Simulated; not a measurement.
# CH2BOSi: results and run times by method

CH2BOSi has 6 atoms, and is taken here as neutral and with spin multiplicity 2. A run at the CCSD(T)/def2-TZVPP level (163 basis functions) needed 2.1 min, on 2 threads of an Intel Xeon at 2.5 GHz. Every run below took under five minutes.

Neighbour distances include: Si–O 1.52 Å, Si–C 1.76 Å, B–Si 2.04 Å, B–C 1.42 Å. Single points, computed with an electronic-structure code. Settings: def2-TZVPP (163 functions); unrestricted. Hardware for each run: 2 threads of an Intel Xeon at 2.5 GHz.

| Method | Energy (hartree) | Correlation energy (hartree) | Wall time | Notes |
| --- | --- | --- | --- | --- |
| PBE-D4 | −428.55405 | – | 4.3 s |  |
| r²SCAN-D4 | −428.76464 | – | 9.6 s |  |
| B3LYP-D4 | −428.89231 | – | 7.5 s |  |
| PBE0-D4 | −428.57720 | – | 7.5 s |  |
| ωB97M-V | −428.79091 | – | 20 s |  |
| CCSD(T) | −428.12542 | −0.63531 | 2.1 min | 8 frozen orbitals |

No ratio to PBE-D4 is drawn for the higher levels, because of different settings or searches for a lower state.

The CCSD(T) run was launched with `dft run in.yaml --threads 2 --pin off --events-out ev --progress --plain --max-ram 4352MiB`.

Each time is the wall time of a single run on a shared host, where other jobs can slow it. The program was a development build of December 2026, and later builds may differ in speed. Unless noted, its times include a search for a lower state from other starts. Results belong to these settings; their convergence is not shown here.
